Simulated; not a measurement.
# How long does HSE06 take for Ga36N35F?

The system is a supercell of composition Ga36N35F. A run at the HSE06 level (72 atoms, 1×1×1 shifted k mesh) finished in 25 s, on one NVIDIA H100 GPU and 4 threads of an AMD EPYC 7R13 (Zen 3), building on an earlier run.

Cell: 72 atoms, edges of 9.656, 9.656 and 10.487 Å, angles of 90°, 90° and 120°, 11.76 Å³ per atom. Single points with forces, run with an electronic-structure code. Settings: no spin polarisation. Each one ran with one NVIDIA H100 GPU and 4 threads of an AMD EPYC 7R13 (Zen 3).

| Method | Basis | k mesh | Gap (eV) | Largest force (eV/Å) | Wall time | Notes |
| --- | --- | --- | --- | --- | --- | --- |
| PBE | PAW (an earlier set), 420 eV | 2×2×2 shifted | 1.48 | 0.140 | 11 s | started from an earlier run; also populations and analysis of states |
| r²SCAN | PAW (an earlier set), 500 eV | 2×2×2 shifted | 1.76 | 0.230 | 12 s |  |
| HSE06 | PAW (an earlier set), 420 eV | 1×1×1 shifted | 2.82 | 0.257 | 25 s | started from an earlier run; also populations and analysis of states |

No ratio to PBE is drawn for r²SCAN or HSE06, since the runs differ in settings.

Times are wall-clock times, each measured once on a shared host, where other jobs can slow it. Other jobs may have used the GPU too. The times of the program are those of a development build of December 2026. Gaps lie between the cell's highest filled and lowest empty level on the k mesh. The 1×1×1 mesh is coarse, and a denser one would cost more. Results belong to these settings; their convergence is not shown here.
